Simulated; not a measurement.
# The cost of calculations on LiBH4S

LiBH4S has 7 atoms, and is taken here as neutral and with spin multiplicity 1. A run at the r²SCAN-D4/def2-SVP level (61 basis functions) needed 1.6 s, on 1 thread of an Arm Neoverse V1. Every run below took under ten seconds.

Neighbour distances include: B–S 1.97 Å, Li–S 2.35 Å, Li–B 2.19 Å, S–H 1.33 Å. Single points, run with an electronic-structure code. Hardware for each run: 1 thread of an Arm Neoverse V1.
- r²SCAN-D4 (def2-SVP, 61 functions; no search from other starts): 1.6 s; energy −432.81175 hartree
- HF (STO-3G, 23 functions): 0.10 s; energy −427.24960 hartree

No cost ratio is given, since the runs differ in settings.

The r²SCAN-D4/def2-SVP run was launched with `dft run input.yaml --threads 1 --pin off --max-ram 2610MiB --events-out events.jsonl --progress --plain --runs-dir runs`.

Times are wall-clock times, each measured once on a shared host, where other jobs can slow it. The program was a development build of December 2026, and later builds may differ in speed. Unless noted, its times include a search for a lower state from other starts. Results belong to these settings; their convergence is not shown here.
